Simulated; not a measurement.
What PBE and r²SCAN cost for Li6NBr3

The system is a crystal of composition Li6NBr3. A run at the r²SCAN level (10 atoms, 6×6×6 k mesh) needed 7.1 s, on 2 threads of an Arm Neoverse V2. Every run below took under a minute.

Cell: 10 atoms, space group Fm-3m, edges of 6.297 Å, angles of 60°, 17.65 Å³ per atom. Single points with forces, stress and bands on a path, computed with an electronic-structure code. Settings: a 6×6×6 k mesh; no spin polarisation. Each run used 2 threads of an Arm Neoverse V2.

Method  Basis        Gap (eV)  Pressure (GPa)  Largest force (eV/Å)  Wall time
PBE     PAW, 420 eV  2.30      1.0             0.008                 3.0 s
r²SCAN  PAW, 500 eV  2.86      0.5             0.016                 7.1 s

No ratio is drawn from the two times, since the runs differ in settings.

Starting cell: 10 atoms, space group Fm-3m, edges of 6.249 Å, angles of 60°, 17.26 Å³ per atom. Relaxation of the atoms, computed with an electronic-structure code. Further output: DOS, Bader charges, populations and fields on a grid. Settings: plane waves to 500 eV with PAW; a 5×5×5 k mesh; no spin polarisation; started from an earlier run. r²SCAN took 44 s on 2 threads of an AMD EPYC 9R45 (Zen 5). Result: gap 2.94 eV.

The r²SCAN (single point) run was launched with:
    dft run input.yaml --threads 2 --pin off --max-ram 3686MiB --backend cpu --events-out ev --progress --plain --runs-dir out

Times are wall-clock times, each measured once on a shared host, where other jobs can slow it. The program was a development build of December 2026, and later builds may differ in speed. Gaps are read on the k mesh, which can miss the band edges. Results belong to these settings; their convergence is not shown here.
